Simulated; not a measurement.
# How long does r²SCAN take for SnSiHCl?

SnSiHCl (SMILES [Si]=[SnH][Cl]) has 4 atoms, and is taken here as neutral and with spin multiplicity 1. A run at the r²SCAN-D4/def2-SVP level (67 basis functions) finished in 4.2 s, on 1 thread of an Intel Xeon at 2.5 GHz (Skylake/Cascade Lake). Every run below took under ten seconds.

Neighbour distances: Sn–Cl 2.44 Å, Sn–Si 2.55 Å, Sn–H 2.04 Å. Single points, run with an electronic-structure code. Hardware for each run: 1 thread of an Intel Xeon at 2.5 GHz (Skylake/Cascade Lake).

| Method | Basis | Energy (hartree) | HOMO–LUMO gap (eV) | Wall time | Notes |
| --- | --- | --- | --- | --- | --- |
| r²SCAN-D4 | def2-SVP (67 functions) | −964.30544 | 0.62 | 4.2 s | no search from other starts; core potential |
| HF | STO-3G (46 functions) | −6703.93522 | – | 2.5 s |  |

No cost ratio is given, since the runs differ in settings. A busy host probably lengthened the run of HF/STO-3G.

The r²SCAN-D4/def2-SVP run was launched with `dft run input.yaml --threads 1 --pin off --max-ram 2610MiB --events-out events.jsonl --progress --plain --runs-dir runs`.

Times are wall-clock times, each measured once on a shared host, where other jobs can slow it. The times of the program are those of a development build of December 2026. Unless noted, its times include a search for a lower state from other starts. Results belong to these settings; their convergence is not shown here.
